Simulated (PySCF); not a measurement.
Timings for C8H14Ge: CAM-B3LYP and PBE0

C8H14Ge (SMILES C1=C(C2CCC2)[CH2][GeH2][CH2]1) has 23 atoms, and is taken here as neutral and with spin multiplicity 1. An NMR calculation at the PBE0/pcSseg-1 level (247 basis functions) finished in 75 s in PySCF, on 1 thread of an Arm Neoverse V1.

Neighbour distances: Ge–C 1.97 Å, C–C 1.35 to 1.55 Å, Ge–H 1.54 Å, C–H 1.10 to 1.11 Å. NMR calculations, computed with PySCF 2.14.0 (with in-house routines). Settings: pcSseg-1 (247 functions); density fitting. Each one ran with 1 thread of an Arm Neoverse V1.

Method     Mean C shielding (ppm)  Mean H shielding (ppm)  HOMO–LUMO gap (eV)  Wall time  Notes
CAM-B3LYP  126.9                   28.93                   9.71                91 s
PBE0       129.4                   28.75                   7.32                75 s       continuum solvent, methanol

No cost ratio is given, since the runs differ in settings.

Each time is the wall time of a single run on a shared host, where other jobs can slow it. Results belong to these settings; their convergence is not shown here.
